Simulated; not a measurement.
# CHAlO at 14 levels of theory: results, times and hardware

CHAlO has 4 atoms, and is taken here as neutral and with spin multiplicity 1. A run at the CCSD(T)/def2-QZVPP level (214 basis functions) took 38 s, on 1 thread of an Intel Xeon 6975P-C (Granite Rapids). Every run below took under five minutes.

Neighbour distances: Al–O 1.60 Å, Al–C 1.97 Å, C–H 1.11 Å. Single points, computed with an electronic-structure code.

| Method | Basis | Energy (hartree) | Correlation energy (hartree) | Wall time | Hardware | Notes |
| --- | --- | --- | --- | --- | --- | --- |
| BLYP | def2-QZVPP (214 functions) | −356.26938 | – | 30 s | 1 thread, Intel Xeon 6975P-C (Granite Rapids) | unrestricted |
| PBE | def2-QZVPP (214 functions) | −356.00960 | – | 28 s | 1 thread, Intel Xeon 6975P-C (Granite Rapids) | unrestricted |
| B97M-V | def2-QZVPP (214 functions) | −356.18397 | – | 1.8 min | 1 thread, Intel Xeon 6975P-C (Granite Rapids) | unrestricted |
| r²SCAN | def2-QZVPP (214 functions) | −356.18765 | – | 61 s | 1 thread, Intel Xeon 6975P-C (Granite Rapids) | unrestricted |
| HF | def2-QZVPP (214 functions) | −355.15145 | – | 39 s | 1 thread, Intel Xeon 6975P-C (Granite Rapids) | unrestricted |
| B3LYP | def2-QZVPP (214 functions) | −356.29345 | – | 18 s | 1 thread, Intel Xeon 6975P-C (Granite Rapids) | unrestricted |
| PBE0 | def2-QZVPP (214 functions) | −356.01907 | – | 19 s | 1 thread, Intel Xeon 6975P-C (Granite Rapids) | unrestricted |
| ωB97M-V | def2-QZVPP (214 functions) | −356.20766 | – | 40 s | 1 thread, Intel Xeon 6975P-C (Granite Rapids) | unrestricted |
| B2PLYP | def2-QZVPP (214 functions) | −356.08321 | – | 25 s | 1 thread, Intel Xeon 6975P-C (Granite Rapids) | 7 frozen orbitals; unrestricted |
| MP2 | STO-3G (20 functions) | −350.73593 | −0.15506 | 0.09 s | 1 thread, Arm Neoverse V1 | 7 frozen orbitals; unrestricted; no search from other starts |
| RPA@PBE | cc-pVDZ (51 functions) | −355.61269 | −0.58346 | 19 s | 1 thread, Arm Neoverse V1 | 7 frozen orbitals; unrestricted |
| SC-NEVPT2(10,7) | 6-31G (33 functions) | −355.19019 | – | 0.87 s | 1 thread, Arm Neoverse V1 | frozen core; no search from other starts |
| CCSD(T) | def2-QZVPP (214 functions) | −355.63204 | −0.51295 | 38 s | 1 thread, Intel Xeon 6975P-C (Granite Rapids) | 7 frozen orbitals |
| CCSDT(Q) | cc-pVDZ (51 functions) | −355.45225 | −0.40446 | 32 s | 1 thread, Arm Neoverse V1 | 7 frozen orbitals |

No ratio to PBE/def2-QZVPP is drawn for the higher levels, because of different hardware or settings or searches for a lower state. ⟨S²⟩ of the unrestricted determinant reaches 0.93, against 0.00 for a pure spin state. The T1 diagnostic reaches 0.054, so coupled cluster is less dependable here than usual.

The CCSD(T)/def2-QZVPP run was launched with `dft run in.yaml --threads 1 --pin off --events-out ev --progress --plain --max-ram 2393MiB`.

Times are wall-clock times, each measured once on a host shared with other jobs, which makes it rough. The times of the program are those of a development build of December 2026. Unless noted, its times include a search for a lower state from other starts. Results belong to these settings; their convergence is not shown here.
